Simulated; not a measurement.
Timings for AlB: PBE, CCSDTQ and more

AlB has 2 atoms, and is taken here with a charge of −1 and with spin multiplicity 6, which need not be its ground state. A run at the CCSDTQ/aug-cc-pVDZ level (50 basis functions) finished in 16 s, on one NVIDIA H100 GPU and 5 threads of an AMD EPYC 7R13 (Zen 3).

Neighbour distances: Al–B 2.06 Å. Single points, run with an electronic-structure code. Settings: unrestricted.

Method    Basis                       Energy (hartree)  Correlation energy (hartree)  Wall time  Hardware                                            Notes
PBE       aug-cc-pVDZ (50 functions)  −266.87687        –                             4.3 s      1 thread, AMD EPYC 7R13 (Zen 3)
r²SCAN    aug-cc-pVDZ (50 functions)  −267.01788        –                             11 s       1 thread, AMD EPYC 7R13 (Zen 3)
HF        aug-cc-pVDZ (50 functions)  −266.42247        –                             2.8 s      1 thread, AMD EPYC 7R13 (Zen 3)
B3LYP     aug-cc-pVDZ (50 functions)  −267.06264        –                             5.5 s      1 thread, AMD EPYC 7R13 (Zen 3)
PBE0      aug-cc-pVDZ (50 functions)  −266.90391        –                             5.5 s      1 thread, AMD EPYC 7R13 (Zen 3)
ωB97M-V   aug-cc-pVDZ (50 functions)  −267.00708        –                             15 s       1 thread, AMD EPYC 7R13 (Zen 3)
B2PLYP    aug-cc-pVDZ (50 functions)  −266.89065        –                             11 s       1 thread, AMD EPYC 7R13 (Zen 3)                     6 frozen orbitals
RPA@PBE   aug-cc-pVDZ (50 functions)  −266.60391        −0.19685                      7.0 s      1 thread, AMD EPYC 7R13 (Zen 3)                     6 frozen orbitals
CCSD(T)   aug-cc-pVDZ (50 functions)  −266.52967        −0.10720                      16 s       1 thread, AMD EPYC 7R13 (Zen 3)                     6 frozen orbitals
CCSD(T)   aug-cc-pVTZ (96 functions)  −266.55425        −0.12248                      9.5 s      1 × NVIDIA H100 + 2 threads, AMD EPYC 7R13 (Zen 3)  6 frozen orbitals; also forces
CCSDT(Q)  aug-cc-pVDZ (50 functions)  −266.53160        −0.10912                      35 s       1 thread, AMD EPYC 7R13 (Zen 3)                     6 frozen orbitals
CCSDTQ    aug-cc-pVDZ (50 functions)  −266.53165        −0.10917                      16 s       1 × NVIDIA H100 + 5 threads, AMD EPYC 7R13 (Zen 3)  6 frozen orbitals

No ratio to PBE/aug-cc-pVDZ is drawn for the higher levels, because of different hardware or settings or searches for a lower state. The highest filled level lies above zero in at least one run, where the extra charge is then held only by the finite basis. CCSDTQ/aug-cc-pVDZ lies 1.98 millihartree below CCSD(T)/aug-cc-pVDZ.

The CCSDTQ/aug-cc-pVDZ run was launched with:
    dft run in.yaml --threads 5 --pin off --events-out ev --progress --plain --max-ram 130560MiB --backend cuda --devices 0, --max-vram 75GiB

Times are wall-clock times, each measured once on a host shared with other jobs, which makes it rough. Other jobs may have used the GPU too. The times of the program are those of a development build of December 2026. Unless noted, its times include a search for a lower state from other starts. Results belong to these settings; their convergence is not shown here.
